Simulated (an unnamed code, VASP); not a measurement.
# The cost of calculations on Si15P

The system is a supercell of composition Si15P. A run at the r²SCAN level (16 atoms, 2×2×2 k mesh) took 1.9 min in VASP, with 1 MPI rank on an Intel Xeon 6975P-C (Granite Rapids).

Starting cell: 16 atoms, edges of 7.736 Å, angles of 60°, 20.46 Å³ per atom. Relaxation of the atoms, computed with the unnamed code. Further output: populations and fields on a grid. Settings: plane waves to 420 eV with PAW; a 2×2×2 k mesh; spin-polarised; PBE. Result: no gap, net moment 0.50 μB.

Another structure of this composition: 16 atoms, edges of 7.675 Å, angles of 60°, 19.98 Å³ per atom. Single point with forces, stress and fields on a grid, computed with VASP 6.6.1. Settings: plane waves to 440 eV with PAW (P, Si); a 2×2×2 k mesh; no spin polarisation. r²SCAN took 1.9 min with 1 MPI rank on an Intel Xeon 6975P-C (Granite Rapids). Result: no gap, pressure −0.3 GPa, largest force 0.364 eV/Å.

The time of r²SCAN includes a first step with PBE, which took 27 s.

Each step of the r²SCAN run was launched with `mpirun -np 1 vasp_std > vasp.out`.

Times are wall-clock times, each measured once on a host shared with other jobs, which makes it rough. The unnamed code was a development build of December 2026. The 2×2×2 mesh is coarse, and a denser one would cost more. Results belong to these settings; their convergence is not shown here.
